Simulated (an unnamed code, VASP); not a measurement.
# Nb at 7 levels of theory: results, times and hardware

The system is a crystal of composition Nb. A relaxation of cell and atoms at the B3LYP level (1 atom, 6×6×6 k mesh) took 27 s in the unnamed code, on 2 threads of an Arm Neoverse V1.

Starting cell: 1 atom, space group Fm-3m, edges of 2.991 Å, angles of 60°, 18.92 Å³ per atom. Relaxations of cell and atoms, run with the unnamed code. Settings: no spin polarisation.

| Method | Basis | k mesh | Relaxed volume (Å³/atom) | Gap (eV) | Wall time | Hardware | Notes |
| --- | --- | --- | --- | --- | --- | --- | --- |
| PBE | PAW, 420 eV | 11×11×11 | 18.71 | none | 1.9 s | 2 threads, Intel Xeon Platinum 8488C (Sapphire Rapids) |  |
| r²SCAN | PAW, 500 eV | 18×18×18 | 18.69 | none | 30 s | 1 thread, Arm Neoverse V1 | also fields on a grid |
| HF | PAW, 420 eV | 6×6×6 | 19.73 | none | 48 s | 1 × NVIDIA H100 + 2 threads, AMD EPYC 7R13 (Zen 3) |  |
| B3LYP | PAW, 420 eV | 6×6×6 | 19.28 | none | 27 s | 2 threads, Arm Neoverse V1 |  |
| HSE06 | PAW, 420 eV | 6×6×6 | 18.69 | none | 63 s | 1 × NVIDIA H100 + 2 threads, AMD EPYC 7R13 (Zen 3) |  |
| PBEsol0 | PAW, 420 eV | 6×6×6 | 18.32 | none | 34 s | 1 × NVIDIA H100 + 2 threads, AMD EPYC 7R13 (Zen 3) |  |

No ratio to PBE is drawn for the higher levels, since the runs differ in hardware and settings.

The cell is the same as at the start above. Single points, computed with VASP 6.6.1. Settings: no spin polarisation. Hardware for each run: 1 MPI rank on an Intel Xeon Platinum 8259CL (Cascade Lake).

| Method | Basis | k mesh | Gap (eV) | Pressure (GPa) | Notes |
| --- | --- | --- | --- | --- | --- |
| PBE | PAW (Nb_sv), 500 eV | 6×6×6 | none | −2.0 |  |
| r²SCAN | PAW (Nb_sv), 520 eV | 11×11×11 | none | −2.6 | also fields on a grid |
| HF | PAW (Nb_sv), 520 eV | 6×6×6 | none | 4.6 | also fields on a grid |
| PBE0 | PAW (Nb_sv), 520 eV | 6×6×6 | none | −5.3 |  |

The B3LYP run was launched with `dft run input.yaml --threads 2 --pin off --max-ram 5632MiB --backend cpu --events-out ev --progress --plain --runs-dir out`.

Each time is the wall time of a single run on a host shared with other jobs, which makes it rough. Other jobs may have used the GPU too. The unnamed code was a development build of December 2026, and later builds may differ in speed. The results hold for the settings shown, and need not be converged.
